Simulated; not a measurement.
# Timings for C8H16BeN2: PBE, MP2 and more

C8H16BeN2 has 27 atoms, and is taken here with a charge of +1 and with spin multiplicity 2. A run at the MP2/6-31G* level (186 basis functions) took 24 s, on 6 threads of an Intel Xeon at 2.7 GHz.

Neighbour distances include: C–N 1.17 Å, C–C 1.45 to 1.53 Å, Be–N 1.76 Å, Be–C 1.79 Å. Single points, run with an electronic-structure code. Settings: unrestricted; no search from other starts. Hardware for each run: 6 threads of an Intel Xeon at 2.7 GHz.
- PBE-D4 (def2-TZVP, 425 functions; started from an earlier run): 9.0 s; energy −438.06268 hartree
- BHLYP-D4 (def2-TZVP, 425 functions; started from an earlier run): 92 s; energy −438.37431 hartree
- PBE0-D4 (def2-TZVP, 425 functions): 28 s; energy −438.09954 hartree
- MP2 (6-31G*, 186 functions; no frozen orbitals; also forces): 24 s; energy −436.99768 hartree, correlation energy −1.43614 hartree

No ratio to PBE-D4/def2-TZVP is drawn for BHLYP-D4/def2-TZVP, PBE0-D4/def2-TZVP or MP2/6-31G*, because of different settings or a start from an earlier run.

The MP2/6-31G* run was launched with `dft run in.yaml --threads 6 --pin off --events-out ev --progress --plain --max-ram 7833MiB`.

Times are wall-clock times, each measured once on a shared host, where other jobs can slow it. The times of the program are those of a development build of December 2026. Results belong to these settings; their convergence is not shown here.
